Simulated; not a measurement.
# Timings for AlBSiH4Cl: PBE, CCSD(T) and more

AlBSiH4Cl has 8 atoms, and is taken here with a charge of +1 and with spin multiplicity 1. A run at the CCSD(T)/def2-TZVPP level (213 basis functions) needed 53 s, on 2 threads of an Arm Neoverse V2. Every run below took under a minute.

Neighbour distances include: Si–Cl 2.35 Å, Al–Cl 2.21 Å, Al–Si 2.49 Å, Al–B 2.13 Å. Single points, computed with an electronic-structure code. Settings: def2-TZVPP (213 functions). Hardware for each run: 2 threads of an Arm Neoverse V2.

| Method | Energy (hartree) | Correlation energy (hartree) | HOMO–LUMO gap (eV) | Wall time | Notes |
| --- | --- | --- | --- | --- | --- |
| PBE-D4 | −1018.61620 | – | – | 2.7 s |  |
| r²SCAN-D4 | −1019.02615 | – | – | 6.0 s |  |
| B3LYP-D4 | −1019.20588 | – | – | 3.3 s |  |
| PBE0-D4 | −1018.70989 | – | 5.31 | 3.5 s |  |
| ωB97M-V | −1019.05364 | – | – | 12 s |  |
| CCSD(T) | −1017.68431 | −0.54502 | – | 53 s | 16 frozen orbitals |

At the same numerical settings on the same kind of machine, r²SCAN-D4 took about 2.3 times as long as PBE-D4, ωB97M-V about 4.3 times and CCSD(T) about 20 times.

The CCSD(T) run was launched with `dft run in.yaml --threads 2 --pin off --events-out ev --progress --plain --max-ram 4352MiB`.

Times are wall-clock times, each measured once on a shared host, where other jobs can slow it. The times of the program are those of a development build of December 2026. Unless noted, its times include a search for a lower state from other starts. The results hold for the settings shown, and need not be converged.
